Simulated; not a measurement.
# The cost of calculations on Cd3ZnTe4

The system is a crystal of composition Cd3ZnTe4. A run at the HSE06 level (8 atoms, 4×4×2 k mesh) finished in 3.8 min, on 8 threads of an Intel Xeon Platinum 8259CL (Cascade Lake). Every run below took under five minutes.

Cell: 8 atoms, space group Cm, edges of 4.506, 7.819 and 7.824 Å, angles of 99.5°, 90° and 106.7°, 32.50 Å³ per atom. Single points with forces and stress, run with an electronic-structure code. Settings: no spin polarisation.

| Method | Basis | k mesh | Gap (eV) | Pressure (GPa) | Largest force (eV/Å) | Wall time | Hardware | Notes |
| --- | --- | --- | --- | --- | --- | --- | --- | --- |
| PBEsol | PAW (an earlier set), 420 eV | 4×4×2 | 0.69 | 0.0 | 0.023 | 6.4 s | 3 threads, Intel Xeon at 2.3 GHz |  |
| r²SCAN | PAW (an earlier set), 500 eV | 6×6×4 | 1.31 | 1.4 | 0.046 | 39 s | 4 threads, Intel Xeon Platinum 8259CL (Cascade Lake) |  |
| HSE06 | PAW (an earlier set), 420 eV | 4×4×2 | 1.70 | 1.6 | 0.040 | 3.8 min | 8 threads, Intel Xeon Platinum 8259CL (Cascade Lake) | also bands on a path |

No ratio to PBEsol is drawn for r²SCAN or HSE06, since the runs differ in hardware and settings. From PBEsol to HSE06 the gap goes from 0.69 to 1.70 eV.

Starting cell: 8 atoms, space group Cm, edges of 4.516, 7.822 and 7.822 Å, angles of 99.6°, 90° and 106.8°, 32.56 Å³ per atom. Relaxations of cell and atoms, run with an electronic-structure code. Settings: a 6×6×4 k mesh; no spin polarisation.

| Method | Basis | Relaxed volume (Å³/atom) | Gap (eV) | Wall time | Hardware |
| --- | --- | --- | --- | --- | --- |
| PBE | PAW (an earlier set), 420 eV | 34.57 | 0.62 | 96 s | 4 threads, Intel Xeon Platinum 8375C (Ice Lake) |
| r²SCAN | PAW (an earlier set), 500 eV | 33.57 | 1.21 | 4.0 min | 4 threads, Intel Xeon Platinum 8259CL (Cascade Lake) |

No ratio is drawn from the two times, since the runs differ in hardware and settings.

The HSE06 run was launched with `dft run input.yaml --threads 8 --pin off --max-ram 22528MiB --backend cpu --events-out ev --progress --plain --runs-dir out`.

Each time is the wall time of a single run on a host shared with other jobs, which makes it rough. The program was a development build of December 2026, and later builds may differ in speed. Gaps are read on the k mesh, which can miss the band edges. The results hold for the settings shown, and need not be converged.
